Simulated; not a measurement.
CH6BLiOSi: results and run times by method

CH6BLiOSi (SMILES [Li][O]B(C)[SiH3]) has 11 atoms, and is taken here as neutral and with spin multiplicity 1. A run at the CCSD(T)/def2-SVP level (99 basis functions) needed 6.9 s, on 2 threads of an Intel Xeon at 2.7 GHz. Every run below took under ten seconds.

Neighbour distances include: B–Si 2.08 Å, B–O 1.33 Å, B–C 1.59 Å, Li–O 1.63 Å. Single points, computed with an electronic-structure code. Hardware for each run: 2 threads of an Intel Xeon at 2.7 GHz.

Method   Basis                       Energy (hartree)  Correlation energy (hartree)  Wall time  Notes
MP2      def2-TZVPP (238 functions)  −438.12931        −0.68724                      5.7 s      8 frozen orbitals
CCSD(T)  def2-SVP (99 functions)     −437.77007        −0.59373                      6.9 s      8 frozen orbitals

No ratio is drawn from the two times, since the runs differ in settings.

Another geometry was used too. Neighbour distances include: B–Si 1.98 Å, B–O 1.31 Å, B–C 1.61 Å, Li–O 1.57 Å. Single point, computed with an electronic-structure code. Settings: def2-SVP (99 functions); no search from other starts. r²SCAN-D4 took 1.7 s on 2 threads of an Intel Xeon at 2.7 GHz. Result: energy −438.57088 hartree.

The CCSD(T)/def2-SVP run was launched with:
    dft run input.yaml --threads 2 --pin off --max-ram 4350MiB --events-out events.jsonl --progress --plain --runs-dir runs

Times are wall-clock times, each measured once on a shared host, where other jobs can slow it. The program was a development build of December 2026, and later builds may differ in speed. Unless noted, its times include a search for a lower state from other starts. Results belong to these settings; their convergence is not shown here.
